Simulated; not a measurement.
LiAlGeNH7: results and run times by method

LiAlGeNH7 has 11 atoms, and is taken here as neutral and with spin multiplicity 1. A run at the CCSD(T)/def2-SVP level (108 basis functions) finished in 9.3 s, on 2 threads of an Arm Neoverse V1.

Neighbour distances include: Ge–N 1.86 Å, Al–N 1.95 Å, Li–Al 2.51 Å, Li–N 1.91 Å. Single points, run with an electronic-structure code. Each run used 2 threads of an Arm Neoverse V1.

Method   Basis                       Energy (hartree)  Correlation energy (hartree)  HOMO–LUMO gap (eV)  Dipole (D)  Wall time  Notes
PBE0     def2-TZVPD (214 functions)  −2385.53464       –                             6.21                5.71        9.0 s      also forces
MP2      def2-TZVPP (238 functions)  −2383.98383       −0.63048                      –                   –           5.7 s      15 frozen orbitals
CCSD(T)  def2-SVP (108 functions)    −2383.49346       −0.56027                      –                   –           9.3 s      15 frozen orbitals

No ratio to PBE0/def2-TZVPD is drawn for MP2/def2-TZVPP or CCSD(T)/def2-SVP, since the runs differ in settings.

The CCSD(T)/def2-SVP run was launched with:
    dft run input.yaml --threads 2 --pin off --max-ram 4350MiB --events-out events.jsonl --progress --plain --runs-dir runs

Each time is the wall time of a single run on a host shared with other jobs, which makes it rough. The program was a development build of December 2026, and later builds may differ in speed. Unless noted, its times include a search for a lower state from other starts. Results belong to these settings; their convergence is not shown here.
